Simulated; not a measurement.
Timings for C5H5FN2Si: r²SCAN, CCSD(T) and more

C5H5FN2Si (SMILES N#Cc1ccc(F)n1[SiH3]) has 14 atoms, and is taken here as neutral and with spin multiplicity 1. A run at the CCSD(T)/def2-SVP level (155 basis functions) took 54 s, on 4 threads of an Arm Neoverse V1. Every run below took under a minute.

Neighbour distances include: Si–N 1.80 Å, C–F 1.32 Å, C–N 1.17 to 1.41 Å, C–C 1.38 to 1.42 Å. Single points, computed with an electronic-structure code. Hardware for each run: 4 threads of an Arm Neoverse V1.

Method   Basis                       Energy (hartree)  Correlation energy (hartree)  Wall time  Notes
MP2      def2-TZVPP (360 functions)  −691.20178        −1.53248                      15 s       13 frozen orbitals
CCSD(T)  def2-SVP (155 functions)    −690.43420        −1.33026                      54 s       13 frozen orbitals

No cost ratio is given, since the runs differ in settings.

Another geometry was used too. Neighbour distances include: Si–N 1.77 Å, C–F 1.33 Å, C–N 1.15 to 1.38 Å, C–C 1.37 to 1.41 Å. Single point, run with an electronic-structure code. Settings: def2-SVP (155 functions); no search from other starts. r²SCAN-D4 took 2.7 s on 4 threads of an Arm Neoverse V1. Result: energy −691.72752 hartree.

The CCSD(T)/def2-SVP run was launched with:
    dft run input.yaml --threads 4 --pin off --max-ram 7830MiB --events-out events.jsonl --progress --plain --runs-dir runs

Each time is the wall time of a single run on a shared host, where other jobs can slow it. The times of the program are those of a development build of December 2026. Unless noted, its times include a search for a lower state from other starts. The results hold for the settings shown, and need not be converged.
